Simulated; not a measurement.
# How long does r²SCAN take for V2CuO6?

The system is a periodic cell of composition V2CuO6. A run at the r²SCAN level (9 atoms, 6×5×4 k mesh) needed 58 s, on 2 threads of an Intel Xeon 6975P-C (Granite Rapids). Every run below took under five minutes.

Cell: 9 atoms, space group P-1, edges of 3.654, 4.968 and 6.796 Å, angles of 76.7°, 85.4° and 74°, 12.82 Å³ per atom. Single points with forces and stress, run with an electronic-structure code. Settings: spin-polarised.

| Method | Basis | k mesh | Gap (eV) | Pressure (GPa) | Largest force (eV/Å) | Net moment (μB) | Wall time | Hardware | Notes |
| --- | --- | --- | --- | --- | --- | --- | --- | --- | --- |
| LDA | all-electron LAPW | 8×6×4 | 0.34 | −13.8 | 1.173 | 0.99 | 2.5 min | 8 threads, Intel Xeon 6975P-C (Granite Rapids) | also bands on a path |
| PBEsol | all-electron LAPW | 8×6×4 | 0.50 | −9.2 | 1.048 | 1.00 | 2.0 min | 8 threads, Intel Xeon 6975P-C (Granite Rapids) | also bands on a path |
| r²SCAN | PAW, 500 eV | 6×5×4 | 1.27 | −9.1 | 1.296 | 1.00 | 58 s | 2 threads, Intel Xeon 6975P-C (Granite Rapids) | also populations and field gradients |

No ratio to LDA is drawn for r²SCAN, since the runs differ in hardware and settings. The forces show that the atoms are well away from equilibrium.

The r²SCAN run was launched with `dft run input.yaml --threads 2 --pin off --max-ram 5120MiB --backend cpu --events-out ev --progress --plain --runs-dir out`.

Times are wall-clock times, each measured once on a host shared with other jobs, which makes it rough. The program was a development build of December 2026, and later builds may differ in speed. With spin, its times can include a search for a lower state. Gaps are read on the k mesh, which can miss the band edges. The results hold for the settings shown, and need not be converged.
